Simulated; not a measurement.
What PBE and r²SCANh cost for RbO

The system is a crystal of composition RbO. A run at the r²SCANh-D3(BJ) level (4 atoms, 5×5×4 k mesh) finished in 2.8 min, on 2 threads of an Intel Xeon Platinum 8259CL (Cascade Lake). Every run below took under five minutes.

Cell: 4 atoms, space group Cmcm, edges of 5.624, 5.624 and 4.256 Å, angles of 90°, 90° and 139°, 22.08 Å³ per atom. Single points, run with an electronic-structure code. Settings: no spin polarisation.

Method          Basis        k mesh    Gap (eV)  Pressure (GPa)  Largest force (eV/Å)  Wall time  Hardware                                              Notes
PBE             PAW, 420 eV  12×12×10  none      −0.3            0.382                 32 s       1 thread, Arm Neoverse V1                             also forces, stress and fields on a grid
r²SCAN          PAW, 500 eV  12×12×10  none      −2.0            0.563                 83 s       1 thread, Arm Neoverse V1                             also forces, stress and fields on a grid
r²SCANh-D3(BJ)  PAW, 500 eV  5×5×4     none      –               –                     2.8 min    2 threads, Intel Xeon Platinum 8259CL (Cascade Lake)  also optical spectra

No ratio to PBE is drawn for r²SCAN or r²SCANh-D3(BJ), since the runs differ in hardware or settings.

The r²SCANh-D3(BJ) run was launched with:
    dft run input.yaml --threads 2 --pin off --max-ram 5632MiB --backend cpu --events-out ev --progress --plain --runs-dir out

Times are wall-clock times, each measured once on a shared host, where other jobs can slow it. The times of the program are those of a development build of December 2026. The results hold for the settings shown, and need not be converged.
